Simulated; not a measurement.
# CH4Cl2OTi at 3 levels of theory: results, times and hardware

CH4Cl2OTi has 9 atoms, and is taken here with a charge of +1 and with spin multiplicity 2. A run at the MP2/ANO-RCC-VTZP level (243 basis functions) needed 53 s, on 4 threads of an Intel Xeon Platinum 8488C (Sapphire Rapids).

Neighbour distances include: Ti–Cl 2.20 Å, Ti–O 1.75 Å, Ti–C 2.03 Å, O–H 0.96 Å. Single points with forces, computed with an electronic-structure code. Each one ran with 4 threads of an Intel Xeon Platinum 8488C (Sapphire Rapids).
- SVWN5 (def2-SVPD, 163 functions; unrestricted): 12 s; energy −1879.06951 hartree
- MP2 (ANO-RCC-VTZP, 243 functions; 17 frozen orbitals; restricted open-shell): 53 s; energy −1890.89765 hartree, correlation energy −1.26083 hartree

No ratio is drawn from the two times, since the runs differ in settings.

Another geometry was used too. Neighbour distances include: Ti–Cl 2.17 to 2.41 Å, Ti–O 1.69 Å, Ti–C 1.91 Å, Ti–H 2.33 Å. The geometry need not be a minimum. Single point with forces, run with an electronic-structure code. Settings: aug-cc-pVDZ (195 functions); unrestricted. revPBE0-D3(BJ)-ATM took 26 s on 4 threads of an Intel Xeon Platinum 8488C (Sapphire Rapids). Result: energy −1885.08294 hartree.

The MP2/ANO-RCC-VTZP run was launched with `dft run in.yaml --threads 4 --pin off --events-out ev --progress --plain --max-ram 10444MiB`.

Each time is the wall time of a single run on a shared host, where other jobs can slow it. The times of the program are those of a development build of December 2026. Unless noted, its times include a search for a lower state from other starts. Results belong to these settings; their convergence is not shown here.
